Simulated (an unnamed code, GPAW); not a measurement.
# What PBE cost for CdIn

The system is a crystal of composition CdIn.

Starting cell: 2 atoms, space group P-6m2, edges of 3.140, 3.140 and 5.772 Å, angles of 90°, 90° and 120°, 24.64 Å³ per atom. Relaxations of cell and atoms, computed with the unnamed code. Settings: no spin polarisation.

| Method | Basis | k mesh | Relaxed volume (Å³/atom) | Gap (eV) | Wall time | Hardware | Notes |
| --- | --- | --- | --- | --- | --- | --- | --- |
| PBE | PAW, 420 eV | 18×18×8 | 25.70 | none | 86 s | 1 thread, Intel Xeon Platinum 8488C (Sapphire Rapids) |  |
| PBEsol | PAW, 420 eV | 18×18×8 | 23.64 | none | 2.2 min | 1 thread, Arm Neoverse V2 | also fields on a grid |
| r²SCAN | PAW, 500 eV | 24×24×10 | 24.44 | none | 9.8 min | 1 thread, Arm Neoverse V2 |  |

No ratio to PBE is drawn for r²SCAN, since the runs differ in hardware and settings.

Another cell: 2 atoms, space group P-6m2, edges of 2.915, 2.915 and 5.358 Å, angles of 90°, 90° and 120°, 19.71 Å³ per atom. Single point with forces, computed with GPAW 26.7.0. Settings: plane waves to 500 eV with PAW; a 5×5×3 k mesh; no spin polarisation; HSE03 with 4 MPI ranks on an Arm Neoverse V1. Result: no gap.

The HSE03 run was launched with `OMP_NUM_THREADS=1 mpirun -n 4 gpaw python run.py`.

Times are wall-clock times, each measured once on a host shared with other jobs, which makes it rough. The unnamed code was a development build of December 2026, and later builds may differ in speed. The 5×5×3 mesh is coarse, and a denser one would cost more. The results hold for the settings shown, and need not be converged.
